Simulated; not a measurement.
UCoC2: results and run times by method

The system is a crystal of composition UCoC2. A relaxation at fixed volume at the r²SCAN-D3(BJ)-ATM+U level (8 atoms, 6×6×4 k mesh) finished in 37 s, on 8 threads of an Intel Xeon 6975P-C (Granite Rapids), building on an earlier run. Every run below took under a minute.

Starting cell: 8 atoms, space group P4/nmm, edges of 3.599, 3.599 and 7.358 Å, angles of 90°, 11.91 Å³ per atom. Relaxations at fixed volume, computed with an electronic-structure code. Further output: populations. Settings: a 6×6×4 k mesh; spin-polarised; started from an earlier run. Each run used 8 threads of an Intel Xeon 6975P-C (Granite Rapids).

Method               Basis        Gap (eV)  Net moment (μB)  Wall time  Notes
RPBE+U               PAW, 420 eV  none      4.60             14 s       U = 4 eV on U
revPBE-D4+U          PAW, 420 eV  none      4.60             18 s       U = 4 eV on U
r²SCAN-D3(BJ)-ATM+U  PAW, 500 eV  none      4.92             37 s       U = 2 eV on U

No ratio to RPBE+U is drawn for r²SCAN-D3(BJ)-ATM+U, since the runs differ in settings.

The r²SCAN-D3(BJ)-ATM+U run was launched with:
    dft run input.yaml --threads 8 --pin off --max-ram 12288MiB --backend cpu --events-out ev --progress --plain --runs-dir out

Each time is the wall time of a single run on a host shared with other jobs, which makes it rough. The program was a development build of December 2026, and later builds may differ in speed. Some runs may not have reached the lowest state. Results belong to these settings; their convergence is not shown here.
